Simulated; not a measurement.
# The cost of calculations on MgTi8O16

The system is a periodic cell of composition MgTi8O16. A run at the r²SCAN level (25 atoms, 6×6×4 k mesh) needed 91 s, on 2 threads of an AMD EPYC 9R45 (Zen 5). Every run below took under five minutes.

Cell: 25 atoms, space group P-1, edges of 5.333, 5.603 and 9.299 Å, angles of 88.2°, 88° and 90°, 11.10 Å³ per atom. Single points with forces, stress, populations and field gradients, computed with an electronic-structure code. Settings: a 6×6×4 k mesh; no spin polarisation. Hardware for each run: 2 threads of an AMD EPYC 9R45 (Zen 5).
- PBE (plane waves to 420 eV with PAW; also fields on a grid): 53 s; no gap, pressure −1.2 GPa, largest force 0.174 eV/Å
- r²SCAN (plane waves to 500 eV with PAW): 91 s; no gap, pressure −6.0 GPa, largest force 0.215 eV/Å

No cost ratio is given, since the runs differ in settings.

The r²SCAN run was launched with `dft run input.yaml --threads 2 --pin off --max-ram 5120MiB --backend cpu --events-out ev --progress --plain --runs-dir out`.

Each time is the wall time of a single run on a shared host, where other jobs can slow it. The program was a development build of December 2026, and later builds may differ in speed. Results belong to these settings; their convergence is not shown here.
